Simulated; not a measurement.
C2H3Mg at 2 levels of theory: results, times and hardware

C2H3Mg has 6 atoms, and is taken here with a charge of −1 and with spin multiplicity 1. A run at the r²SCAN-D4/def2-SVPD level (85 basis functions) took 2.5 s, on 2 threads of an Intel Xeon at 2.5 GHz (Skylake/Cascade Lake). Every run below took under ten seconds.

Neighbour distances: Mg–C 2.13 Å, C–C 1.32 Å, C–H 1.10 to 1.11 Å. No bond of normal length joins C2H2Mg and H, which come within 2.37 Å. Single points, run with an electronic-structure code. Each one ran with 2 threads of an Intel Xeon at 2.5 GHz (Skylake/Cascade Lake).

Method     Basis                     Energy (hartree)  Wall time  Notes
r²SCAN-D4  def2-SVPD (85 functions)  −277.74604        2.5 s      no search from other starts
HF         STO-3G (22 functions)     −273.14798        0.33 s

No cost ratio is given, since the runs differ in settings.

The r²SCAN-D4/def2-SVPD run was launched with:
    dft run input.yaml --threads 2 --pin off --max-ram 4350MiB --events-out events.jsonl --progress --plain --runs-dir runs

Each time is the wall time of a single run on a shared host, where other jobs can slow it. The program was a development build of December 2026, and later builds may differ in speed. Unless noted, its times include a search for a lower state from other starts. The results hold for the settings shown, and need not be converged.
